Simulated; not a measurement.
# CH3BCl2Ge: results and run times by method

CH3BCl2Ge (SMILES C[B](Cl)[Ge][Cl]) has 8 atoms, and is taken here as neutral and with spin multiplicity 1. A run at the CCSD(T)/def2-SVP level (111 basis functions) needed 14 s, on 2 threads of an Intel Xeon Platinum 8259CL (Cascade Lake). Every run below took under a minute.

Neighbour distances include: Ge–Cl 2.24 Å, B–Ge 2.12 Å, B–Cl 1.78 Å, B–C 1.55 Å. Single points, computed with an electronic-structure code. Each one ran with 2 threads of an Intel Xeon Platinum 8259CL (Cascade Lake).

| Method | Basis | Energy (hartree) | Correlation energy (hartree) | Wall time | Notes |
| --- | --- | --- | --- | --- | --- |
| MP2 | def2-TZVPP (236 functions) | −3059.65102 | −0.87190 | 11 s | 21 frozen orbitals |
| CCSD(T) | def2-SVP (111 functions) | −3058.88928 | −0.75911 | 14 s | 21 frozen orbitals |

No cost ratio is given, since the runs differ in settings.

The CCSD(T)/def2-SVP run was launched with `dft run input.yaml --threads 2 --pin off --max-ram 4350MiB --events-out events.jsonl --progress --plain --runs-dir runs`.

Each time is the wall time of a single run on a shared host, where other jobs can slow it. The program was a development build of December 2026, and later builds may differ in speed. Unless noted, its times include a search for a lower state from other starts. The results hold for the settings shown, and need not be converged.
